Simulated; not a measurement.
# What PBE and r²SCAN cost for GeF2

The system is a crystal of composition GeF2. A run at the r²SCAN level (12 atoms, 4×4×4 k mesh) finished in 45 s, on 1 thread of an Intel Xeon Platinum 8375C (Ice Lake). Every run below took under a minute.

Cell: 12 atoms, space group Pbcn, edges of 7.334, 5.958 and 5.436 Å, angles of 90°, 19.79 Å³ per atom. Single points, run with an electronic-structure code. Settings: a 4×4×4 k mesh; no spin polarisation. Each one ran with 1 thread of an Intel Xeon Platinum 8375C (Ice Lake).
- PBE (plane waves to 420 eV with PAW; started from an earlier run; also analysis of states): 33 s; gap 3.93 eV
- r²SCAN (plane waves to 500 eV with PAW; also forces and stress): 45 s; gap 4.35 eV, pressure −3.1 GPa, largest force 0.596 eV/Å

No cost ratio is given, since the runs differ in settings. The forces show that the atoms are well away from equilibrium.

The r²SCAN run was launched with `dft run input.yaml --threads 1 --pin off --max-ram 2560MiB --backend cpu --events-out ev --progress --plain --runs-dir out`.

Each time is the wall time of a single run on a shared host, where other jobs can slow it. The times of the program are those of a development build of December 2026. Gaps are read on the k mesh, which can miss the band edges. Results belong to these settings; their convergence is not shown here.
